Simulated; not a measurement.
# The cost of calculations on La2Sb

The system is a crystal of composition La2Sb. A run at the r²SCAN level (3 atoms, 8×8×8 k mesh) took 14 s, on 1 thread of an Arm Neoverse V2. Every run below took under a minute.

Cell: 3 atoms, space group Fm-3m, edges of 5.360 Å, angles of 60°, 36.30 Å³ per atom. Single points with forces and stress, run with an electronic-structure code. Settings: an 8×8×8 k mesh; no spin polarisation. Each run used 1 thread of an Arm Neoverse V2.
- PBE (plane waves to 420 eV with PAW; also bands on a path, DOS, Bader charges, populations and fields on a grid): 29 s; no gap, pressure 0.0 GPa
- r²SCAN (plane waves to 500 eV with PAW): 14 s; no gap, pressure 0.0 GPa

No cost ratio is given, since the runs differ in settings.

The r²SCAN run was launched with `dft run input.yaml --threads 1 --pin off --max-ram 2560MiB --backend cpu --events-out ev --progress --plain --runs-dir out`.

Each time is the wall time of a single run on a host shared with other jobs, which makes it rough. The times of the program are those of a development build of December 2026. The results hold for the settings shown, and need not be converged.
